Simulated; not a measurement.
# How long does CCSD(T) take for C4H9GaO2?

C4H9GaO2 (SMILES C[O+]1[CH-][CH+][O][GaH-]1[CH3]) has 16 atoms, and is taken here as neutral and with spin multiplicity 1. A run at the CCSD(T)/def2-SVP level (161 basis functions) took 2.9 min, on 2 threads of an Intel Xeon at 2.5 GHz (Skylake/Cascade Lake). Every run below took under five minutes.

Neighbour distances include: Ga–O 1.89 to 2.12 Å, Ga–C 1.95 Å, C–O 1.32 to 1.43 Å, C–C 1.35 Å. Single points, run with an electronic-structure code. Each one ran with 2 threads of an Intel Xeon at 2.5 GHz (Skylake/Cascade Lake).
- MP2 (def2-TZVPP, 360 functions; 15 frozen orbitals): 54 s; energy −2231.18451 hartree, correlation energy −1.37914 hartree
- CCSD(T) (def2-SVP, 161 functions; 15 frozen orbitals): 2.9 min; energy −2230.42579 hartree, correlation energy −1.22365 hartree

No ratio is drawn from the two times, since the runs differ in settings.

Another geometry was used too. Neighbour distances include: Ga–O 1.85 to 2.20 Å, Ga–C 2.02 Å, C–O 1.33 to 1.41 Å, C–C 1.33 Å. Single point, computed with an electronic-structure code. Settings: def2-SVP (161 functions); no search from other starts. r²SCAN-D4 took 7.2 s on 2 threads of an Intel Xeon at 2.5 GHz (Skylake/Cascade Lake). Result: energy −2232.48317 hartree, HOMO–LUMO gap 4.76 eV.

The CCSD(T)/def2-SVP run was launched with `dft run input.yaml --threads 2 --pin off --max-ram 5220MiB --events-out events.jsonl --progress --plain --runs-dir runs`.

Each time is the wall time of a single run on a shared host, where other jobs can slow it. The program was a development build of December 2026, and later builds may differ in speed. Unless noted, its times include a search for a lower state from other starts. The results hold for the settings shown, and need not be converged.
